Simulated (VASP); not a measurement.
# W4O: results and run times by method

The system is a slab of composition W4O. A run at the r²SCAN level (5 atoms, 12×12×1 k mesh) finished in 11 min in VASP, with 1 MPI rank on an Intel Xeon 6975P-C (Granite Rapids).

Cell: 5 atoms, edges of 2.841, 2.841 and 25.958 Å, angles of 90°, 90° and 120°. Single point with forces and stress, computed with VASP 6.6.1. Settings: plane waves to 520 eV with PAW (O, W_sv); a 12×12×1 k mesh; no spin polarisation. r²SCAN took 11 min with 1 MPI rank on an Intel Xeon 6975P-C (Granite Rapids). Result: no gap, largest force 0.367 eV/Å.

The time of r²SCAN includes a first step with PBE, which took 2.5 min.

Another structure of this composition: 5 atoms, edges of 3.184, 3.184 and 20.143 Å, angles of 90°. Single point with forces and stress, computed with VASP 6.6.1. Settings: plane waves to 520 eV with PAW (O, W_sv); an 8×8×1 k mesh; no spin polarisation. PBE took 4.7 min with 1 MPI rank on an Intel Xeon Platinum 8375C (Ice Lake). Result: no gap, largest force 3.146 eV/Å.

The forces show that the atoms are well away from equilibrium.

Each step of the r²SCAN run was launched with `mpirun -np 1 vasp_std > vasp.out`.

Each time is the wall time of a single run on a host shared with other jobs, which makes it rough. The results hold for the settings shown, and need not be converged.
